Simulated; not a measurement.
# BSiH5O at 8 levels of theory: results, times and hardware

BSiH5O has 8 atoms, and is taken here with a charge of +1 and with spin multiplicity 2. A run at the CCSD(T)/def2-TZVPP level (174 basis functions) needed 1.8 min, on 2 threads of an Arm Neoverse V1. Every run below took under five minutes.

Neighbour distances include: B–Si 2.03 Å, B–O 1.35 Å, Si–H 1.49 Å, O–H 0.96 Å. Single points, computed with an electronic-structure code. Settings: unrestricted. Each one ran with 2 threads of an Arm Neoverse V1.

| Method | Basis | Energy (hartree) | Correlation energy (hartree) | Wall time | Notes |
| --- | --- | --- | --- | --- | --- |
| PBE-D4 | def2-TZVPP (174 functions) | −392.00114 | – | 3.8 s |  |
| r²SCAN-D4 | def2-TZVPP (174 functions) | −392.19232 | – | 8.5 s |  |
| B3LYP-D4 | def2-TZVPP (174 functions) | −392.31047 | – | 5.5 s |  |
| PBE0-D4 | def2-TZVPP (174 functions) | −392.03091 | – | 4.9 s |  |
| ωB97M-V | def2-TZVPP (174 functions) | −392.19534 | – | 17 s |  |
| B2PLYP | def2-TZVPP (174 functions) | −392.07027 | – | 8.0 s | 7 frozen orbitals |
| MP2 | def2-QZVPP (334 functions) | −391.60847 | −0.47781 | 32 s | 7 frozen orbitals |
| CCSD(T) | def2-TZVPP (174 functions) | −391.61726 | −0.50091 | 1.8 min | 7 frozen orbitals |

No ratio to PBE-D4/def2-TZVPP is drawn for the higher levels, because of different settings or searches for a lower state.

The CCSD(T)/def2-TZVPP run was launched with `dft run in.yaml --threads 2 --pin off --events-out ev --progress --plain --max-ram 4352MiB`.

Each time is the wall time of a single run on a host shared with other jobs, which makes it rough. The times of the program are those of a development build of December 2026. Unless noted, its times include a search for a lower state from other starts. The results hold for the settings shown, and need not be converged.
